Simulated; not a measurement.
How long does PBE0 take for SnGe5H12?

SnGe5H12 has 18 atoms, and is taken here with a charge of −1 and with spin multiplicity 2. A run at the PBE0-D4/def2-SVP level (246 basis functions) took 66 s, on 4 threads of an Arm Neoverse V1.

Neighbour distances: Sn–Ge 2.61 Å, Ge–Ge 2.43 Å, Sn–H 1.72 Å, Ge–H 1.54 Å. Single points, computed with an electronic-structure code. Settings: def2-SVP (246 functions); unrestricted; no search from other starts; core potential. Hardware for each run: 4 threads of an Arm Neoverse V1.

Method      Energy (hartree)  Wall time  Notes
PBE-D4      −10603.66968      21 s       started from an earlier run
PBE0-D4     −10603.96636      66 s
r²SCANh-D4  −10605.26702      71 s       started from an earlier run

No ratio to PBE-D4 is drawn for PBE0-D4 or r²SCANh-D4, because of different settings or a start from an earlier run. The highest filled level lies above zero in at least one run, where the extra charge is then held only by the finite basis.

The PBE0-D4 run was launched with:
    dft run in.yaml --threads 4 --pin off --events-out ev --progress --plain --max-ram 6963MiB

Each time is the wall time of a single run on a host shared with other jobs, which makes it rough. The times of the program are those of a development build of December 2026. The results hold for the settings shown, and need not be converged.
